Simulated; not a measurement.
# How long does B2PLYP take for C3H3F3?

C3H3F3 has 9 atoms, and is taken here with a charge of +1 and with spin multiplicity 2. A run at the B2PLYP/def2-SVPD level (153 basis functions) needed 9.0 s, on 4 threads of an Arm Neoverse V1. Every run below took under a minute.

Neighbour distances: C–F 1.34 to 1.36 Å, C–C 1.32 to 1.50 Å, C–H 1.08 to 1.10 Å. Single point with forces, computed with an electronic-structure code. Settings: 6-31++G** (126 functions); unrestricted. PBE0-DH (6 frozen orbitals) took 10 s on 4 threads of an Arm Neoverse V1. Result: energy −414.77716 hartree.

Another geometry was used too. Neighbour distances: C–F 1.35 to 1.37 Å, C–C 1.26 to 1.54 Å, C–H 1.07 to 1.13 Å. The geometry need not be a minimum. Single point with forces, run with an electronic-structure code. Settings: def2-SVPD (153 functions); unrestricted; density fitting; scalar-relativistic. B2PLYP (6 frozen orbitals) took 9.0 s on 4 threads of an Arm Neoverse V1. Result: energy −414.85742 hartree.

The B2PLYP/def2-SVPD run was launched with `dft run in.yaml --threads 4 --pin off --events-out ev --progress --plain --max-ram 10444MiB`.

Times are wall-clock times, each measured once on a host shared with other jobs, which makes it rough. The times of the program are those of a development build of December 2026. Unless noted, its times include a search for a lower state from other starts. The results hold for the settings shown, and need not be converged.
